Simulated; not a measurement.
# The cost of calculations on CH8GaNSi

CH8GaNSi (SMILES CN[SiH2][GaH2]) has 12 atoms, and is taken here as neutral and with spin multiplicity 3, which need not be its ground state. A run at the B2PLYP/def2-TZVPP level (264 basis functions) took 14 s, on 2 threads of an AMD EPYC 7R13 (Zen 3).

Neighbour distances include: Ga–Si 2.41 Å, Si–N 1.72 Å, C–N 1.45 Å, Ga–H 1.57 to 1.58 Å. Single point, run with an electronic-structure code. Settings: def2-TZVPP (264 functions); unrestricted; no search from other starts. B2PLYP (16 frozen orbitals) took 14 s on 2 threads of an AMD EPYC 7R13 (Zen 3). Result: energy −2311.35144 hartree.

Another geometry was used too. Neighbour distances include: Ga–Si 2.18 Å, Si–N 1.43 Å, C–N 1.31 Å, Ga–H 1.67 to 1.69 Å. No bond of normal length joins CH7GaNSi and H, which come within 1.82 Å. The geometry need not be a minimum. Single point with forces, computed with an electronic-structure code. Settings: pcseg-2 (249 functions); unrestricted. B2GP-PLYP (16 frozen orbitals) took 51 s on 2 threads of an AMD EPYC 7R13 (Zen 3). Result: energy −2310.97451 hartree.

The B2PLYP/def2-TZVPP run was launched with `dft run in.yaml --threads 2 --pin off --events-out ev --progress --plain --max-ram 32768MiB --backend cpu`.

Times are wall-clock times, each measured once on a shared host, where other jobs can slow it. The program was a development build of December 2026, and later builds may differ in speed. Unless noted, its times include a search for a lower state from other starts. The results hold for the settings shown, and need not be converged.
